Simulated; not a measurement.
# Timings for C4H9AlClN: r²SCAN, CCSD(T) and more

C4H9AlClN (SMILES C=[C](C)[Al]([Cl])[NH]C) has 16 atoms, and is taken here as neutral and with spin multiplicity 1. A run at the CCSD(T)/def2-SVP level (151 basis functions) finished in 18 s, on 2 threads of an Intel Xeon 6975P-C (Granite Rapids). Every run below took under a minute.

Neighbour distances include: Al–Cl 2.12 Å, Al–N 1.77 Å, Al–C 1.95 Å, C–N 1.44 Å. Single points, computed with an electronic-structure code. Each run used 2 threads of an Intel Xeon 6975P-C (Granite Rapids).
- MP2 (def2-TZVPP, 365 functions; 15 frozen orbitals): 12 s; energy −913.92203 hartree, correlation energy −1.14694 hartree
- CCSD(T) (def2-SVP, 151 functions; 15 frozen orbitals): 18 s; energy −913.31374 hartree, correlation energy −1.01641 hartree

No cost ratio is given, since the runs differ in settings.

Another geometry was used too. Neighbour distances include: Al–Cl 2.03 Å, Al–N 1.79 Å, Al–C 1.99 Å, C–N 1.46 Å. Single point, run with an electronic-structure code. Settings: def2-SVP (151 functions); no search from other starts. r²SCAN-D4 took 2.1 s on 2 threads of an Intel Xeon 6975P-C (Granite Rapids). Result: energy −914.74509 hartree.

The CCSD(T)/def2-SVP run was launched with `dft run input.yaml --threads 2 --pin off --max-ram 5220MiB --events-out events.jsonl --progress --plain --runs-dir runs`.

Times are wall-clock times, each measured once on a shared host, where other jobs can slow it. The program was a development build of December 2026, and later builds may differ in speed. Unless noted, its times include a search for a lower state from other starts. Results belong to these settings; their convergence is not shown here.
